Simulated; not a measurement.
# Timings for C5H4Cl4: r²SCAN, CCSD(T) and more

C5H4Cl4 (SMILES ClCC1C=C1C(Cl)(Cl)Cl) has 13 atoms, and is taken here as neutral and with spin multiplicity 1. A run at the CCSD(T)/def2-SVP level (162 basis functions) finished in 56 s, on 4 threads of an Arm Neoverse V1. Every run below took under a minute.

Neighbour distances: C–Cl 1.78 to 1.81 Å, C–C 1.30 to 1.51 Å, C–H 1.09 to 1.10 Å. Single points, run with an electronic-structure code. Hardware for each run: 4 threads of an Arm Neoverse V1.
- MP2 (def2-TZVPP, 379 functions; 25 frozen orbitals): 19 s; energy −2031.23323 hartree, correlation energy −1.57003 hartree
- CCSD(T) (def2-SVP, 162 functions; 25 frozen orbitals): 56 s; energy −2030.14316 hartree, correlation energy −1.32771 hartree

No cost ratio is given, since the runs differ in settings.

Another geometry was used too. Neighbour distances: C–Cl 1.78 to 1.79 Å, C–C 1.30 to 1.51 Å, C–H 1.06 to 1.09 Å. Single point, run with an electronic-structure code. Settings: def2-SVP (162 functions); no search from other starts. r²SCAN-D4 took 2.8 s on 4 threads of an Arm Neoverse V1. Result: energy −2032.69178 hartree.

The CCSD(T)/def2-SVP run was launched with `dft run input.yaml --threads 4 --pin off --max-ram 7830MiB --events-out events.jsonl --progress --plain --runs-dir runs`.

Times are wall-clock times, each measured once on a shared host, where other jobs can slow it. The program was a development build of December 2026, and later builds may differ in speed. Unless noted, its times include a search for a lower state from other starts. The results hold for the settings shown, and need not be converged.
